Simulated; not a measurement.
# The cost of calculations on Ga4Sb4

The system is a slab of composition Ga4Sb4. A run at the r²SCAN level (8 atoms, 9×9×1 k mesh) took 90 s, on 1 thread of an Intel Xeon Platinum 8488C (Sapphire Rapids). Every run below took under five minutes.

Cell: 8 atoms, edges of 4.305, 4.305 and 26.547 Å, angles of 90°, 90° and 120°. Single points with forces, stress and fields on a grid, computed with an electronic-structure code. Settings: a 9×9×1 k mesh; no spin polarisation. Hardware for each run: 1 thread of an Intel Xeon Platinum 8488C (Sapphire Rapids).

| Method | Basis | Gap (eV) | Largest force (eV/Å) | Wall time |
| --- | --- | --- | --- | --- |
| LDA | PAW, 420 eV | none | 0.494 | 42 s |
| PBE | PAW, 420 eV | none | 0.548 | 39 s |
| r²SCAN | PAW, 500 eV | none | 0.594 | 90 s |

No ratio to PBE is drawn for r²SCAN, since the runs differ in settings.

The r²SCAN run was launched with `dft run input.yaml --threads 1 --pin off --max-ram 2560MiB --backend cpu --events-out ev --progress --plain --runs-dir out`.

Each time is the wall time of a single run on a host shared with other jobs, which makes it rough. The program was a development build of December 2026, and later builds may differ in speed. The results hold for the settings shown, and need not be converged.
